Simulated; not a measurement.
# Timings for MgBNH2: PBE, CCSD(T) and more

MgBNH2 (SMILES N=[B][MgH]) has 5 atoms, and is taken here as neutral and with spin multiplicity 1. A run at the CCSD(T)/def2-TZVPP level (122 basis functions) needed 7.5 s, on 2 threads of an Arm Neoverse V2. Every run below took under a minute.

Neighbour distances: Mg–B 2.21 Å, B–N 1.25 Å, Mg–H 1.70 Å, N–H 0.99 Å. Single points, computed with an electronic-structure code. Settings: def2-TZVPP (122 functions). Hardware for each run: 2 threads of an Arm Neoverse V2.

| Method | Energy (hartree) | Correlation energy (hartree) | HOMO–LUMO gap (eV) | Wall time | Notes |
| --- | --- | --- | --- | --- | --- |
| PBE-D4 | −280.66635 | – | – | 0.75 s |  |
| r²SCAN-D4 | −280.82008 | – | – | 1.8 s |  |
| B3LYP-D4 | −280.93286 | – | – | 1.1 s |  |
| PBE0-D4 | −280.68923 | – | 6.55 | 0.90 s |  |
| ωB97M-V | −280.85552 | – | – | 3.5 s |  |
| CCSD(T) | −280.46445 | −0.53980 | – | 7.5 s | 3 frozen orbitals |

On like hardware and at like settings, ωB97M-V took about 1.9 times as long as r²SCAN-D4, and CCSD(T) about 4.2 times. No ratio to r²SCAN-D4 is drawn for PBE0-D4, because of a very short run.

Neighbour distances at the start: Mg–B 2.22 Å, B–N 1.26 Å, Mg–H 1.71 Å, N–H 1.01 Å. Geometry optimisations, run with an electronic-structure code. Settings: def2-TZVP (106 functions). Each run used 1 thread of an Arm Neoverse V2.

| Method | Energy (hartree) | Correlation energy (hartree) | Dipole (D) | Wall time |
| --- | --- | --- | --- | --- |
| PBE0-D4 | −280.68828 | – | 0.03 | 18 s |
| MP2 | −280.41680 | −0.49416 | – | 16 s |

No cost ratio is given, because of possibly different numbers of steps.

The CCSD(T)/def2-TZVPP run was launched with `dft run in.yaml --threads 2 --pin off --events-out ev --progress --plain --max-ram 4352MiB`.

Times are wall-clock times, each measured once on a shared host, where other jobs can slow it. The times of the program are those of a development build of December 2026. Unless noted, its times include a search for a lower state from other starts. Results belong to these settings; their convergence is not shown here.
